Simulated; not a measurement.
Al2H2OF at 6 levels of theory: results, times and hardware

Al2H2OF has 6 atoms, and is taken here with a charge of −1 and with spin multiplicity 1. A run at the CCSD(T)/def2-TZVPPD level (210 basis functions) needed 73 s, on 2 threads of an Arm Neoverse V2. Every run below took under five minutes.

Neighbour distances: Al–Al 2.51 Å, Al–F 1.69 Å, Al–O 1.74 to 1.75 Å, Al–H 1.61 to 1.65 Å. Single points, run with an electronic-structure code. Settings: def2-TZVPPD (210 functions). Hardware for each run: 2 threads of an Arm Neoverse V2.

Method     Energy (hartree)  Correlation energy (hartree)  HOMO–LUMO gap (eV)  Wall time  Notes
PBE-D4     −660.97294        –                             –                   2.7 s
r²SCAN-D4  −661.28889        –                             –                   6.0 s
B3LYP-D4   −661.47441        –                             –                   4.0 s
PBE0-D4    −661.01143        –                             3.57                3.5 s
ωB97M-V    −661.33916        –                             –                   13 s
CCSD(T)    −660.27369        −0.70937                      –                   73 s       12 frozen orbitals

With matching settings and hardware, r²SCAN-D4 took about 2.3 times as long as PBE-D4, ωB97M-V about 4.9 times and CCSD(T) about 27 times.

The CCSD(T) run was launched with:
    dft run in.yaml --threads 2 --pin off --events-out ev --progress --plain --max-ram 4352MiB

Each time is the wall time of a single run on a host shared with other jobs, which makes it rough. The times of the program are those of a development build of December 2026. Unless noted, its times include a search for a lower state from other starts. Results belong to these settings; their convergence is not shown here.
